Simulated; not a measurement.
# What PBE and r²SCAN cost for La3Os2O10

The system is a crystal of composition La3Os2O10. A run at the r²SCAN level (15 atoms, 4×4×4 k mesh) took 2.8 min, on 1 thread of an Arm Neoverse N1, building on an earlier run.

Starting cell: 15 atoms, space group C2/m, edges of 5.622, 5.622 and 6.941 Å, angles of 107.9°, 107.9° and 90.6°, 13.16 Å³ per atom. Relaxation of cell and atoms, run with an electronic-structure code. Further output: populations. Settings: plane waves to 420 eV with PAW; a 6×6×6 k mesh; spin-polarised. PBE took 10 min on 4 threads of an Arm Neoverse V1. Result: relaxed volume 13.42 Å³/atom, no gap, net moment 0.99 μB.

Another cell: 15 atoms, space group C2/m, edges of 5.636, 5.636 and 6.995 Å, angles of 72.2°, 72.2° and 90.4°, 13.34 Å³ per atom. Single point with forces, stress, DOS, populations and fields on a grid, computed with an electronic-structure code. Settings: plane waves to 500 eV with PAW; a 4×4×4 k mesh; no spin polarisation; started from an earlier run. r²SCAN took 2.8 min on 1 thread of an Arm Neoverse N1. Result: no gap, pressure −3.5 GPa, largest force 1.277 eV/Å.

The forces show that the atoms are well away from equilibrium.

The r²SCAN run was launched with `dft run input.yaml --threads 1 --pin off --max-ram 2560MiB --backend cpu --events-out ev --progress --plain --runs-dir out`.

Times are wall-clock times, each measured once on a host shared with other jobs, which makes it rough. The program was a development build of December 2026, and later builds may differ in speed. With spin, its times can include a search for a lower state. The results hold for the settings shown, and need not be converged.
